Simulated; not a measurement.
# Timings for AgAl16O24: PBE, HSE06 and more

The system is a supercell of composition AgAl16O24 with a charge of +1 per cell. A run at the HSE06 level (41 atoms, 1×1×1 shifted k mesh) needed 23 s, on 8 threads of an Arm Neoverse V2. Every run below took under a minute.

Cell: 41 atoms, edges of 5.181, 10.361 and 10.361 Å, angles of 55.3°, 8.54 Å³ per atom. Single points with forces, run with an electronic-structure code. Settings: no spin polarisation. Each run used 8 threads of an Arm Neoverse V2.

| Method | Basis | k mesh | Gap (eV) | Largest force (eV/Å) | Wall time |
| --- | --- | --- | --- | --- | --- |
| LDA | PAW (an earlier set), 420 eV | 1×1×1 shifted | 3.97 | 0.352 | 1.9 s |
| PBE | PAW (an earlier set), 420 eV | 2×2×2 shifted | 4.03 | 0.063 | 5.0 s |
| r²SCAN | PAW (an earlier set), 500 eV | 1×1×1 shifted | 4.58 | 0.305 | 4.0 s |
| HSE06 | PAW (an earlier set), 420 eV | 1×1×1 shifted | 5.74 | 0.346 | 23 s |

With matching settings and hardware, HSE06 took about 12 times as long as LDA. No ratio to LDA is drawn for r²SCAN, since the runs differ in settings. The gap is 1.77 eV wider with HSE06 than with LDA.

The HSE06 run was launched with `dft run input.yaml --threads 8 --pin off --max-ram 19783MiB --backend cpu --events-out ev --progress --plain --runs-dir out`.

Times are wall-clock times, each measured once on a host shared with other jobs, which makes it rough. The program was a development build of December 2026, and later builds may differ in speed. Gaps lie between the cell's highest filled and lowest empty level on the k mesh. The 1×1×1 and 2×2×2 meshes are coarse, and a denser one would cost more. Results belong to these settings; their convergence is not shown here.
